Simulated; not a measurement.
# CH5PSe at 11 levels of theory: results, times and hardware

CH5PSe (SMILES C[Se]P) has 8 atoms, and is taken here as neutral and with spin multiplicity 1. A run at the CCSD(T)/def2-TZVPP level (191 basis functions) took 78 s, on 2 threads of an Arm Neoverse V1. Every run below took under five minutes.

Neighbour distances: P–Se 2.25 Å, C–Se 1.95 Å, P–H 1.42 Å, C–H 1.09 Å. Single points, computed with an electronic-structure code. Each run used 2 threads of an Arm Neoverse V1.

| Method | Basis | Energy (hartree) | Correlation energy (hartree) | HOMO–LUMO gap (eV) | Dipole (D) | Wall time | Notes |
| --- | --- | --- | --- | --- | --- | --- | --- |
| LDA | def2-TZVPP (191 functions) | −2778.96519 | – | 3.90 | – | 1.4 s |  |
| revPBE-D4 | def2-TZVPP (191 functions) | −2783.79631 | – | 4.04 | – | 2.5 s |  |
| B97M-V | def2-TZVPP (191 functions) | −2783.52639 | – | 4.60 | – | 12 s |  |
| r²SCAN-D4 | def2-TZVPP (191 functions) | −2783.98866 | – | 4.48 | 0.72 | 5.5 s | also forces |
| HSE06-D4 | def2-TZVPP (191 functions) | −2783.58577 | – | 5.24 | – | 3.9 s |  |
| LC-ωPBE | def2-TZVPP (191 functions) | −2783.59447 | – | 10.82 | – | 3.0 s |  |
| PBE0-D4 | def2-TZVPP (191 functions) | −2783.59275 | – | 6.01 | – | 3.8 s |  |
| B2PLYP | def2-TZVPP (191 functions) | −2783.50609 | – | – | – | 6.0 s | 15 frozen orbitals |
| MP2 | def2-QZVPP (366 functions) | −2782.38989 | −0.93798 | – | – | 22 s | 15 frozen orbitals |
| RPA@PBE | def2-TZVPP (191 functions) | −2782.36363 | −1.01524 | – | – | 5.5 s | 15 frozen orbitals |
| CCSD(T) | def2-TZVPP (191 functions) | −2782.06749 | −0.67502 | – | – | 78 s | 15 frozen orbitals |

At the same numerical settings on the same kind of machine, B2PLYP/def2-TZVPP took about 4.3 times as long as LDA/def2-TZVPP, RPA@PBE/def2-TZVPP about 3.9 times and CCSD(T)/def2-TZVPP about 56 times. No ratio to LDA/def2-TZVPP is drawn for r²SCAN-D4/def2-TZVPP or MP2/def2-QZVPP, since the runs differ in settings.

The CCSD(T)/def2-TZVPP run was launched with `dft run in.yaml --threads 2 --pin off --events-out ev --progress --plain --max-ram 4352MiB`.

Each time is the wall time of a single run on a host shared with other jobs, which makes it rough. The program was a development build of December 2026, and later builds may differ in speed. Unless noted, its times include a search for a lower state from other starts. Results belong to these settings; their convergence is not shown here.
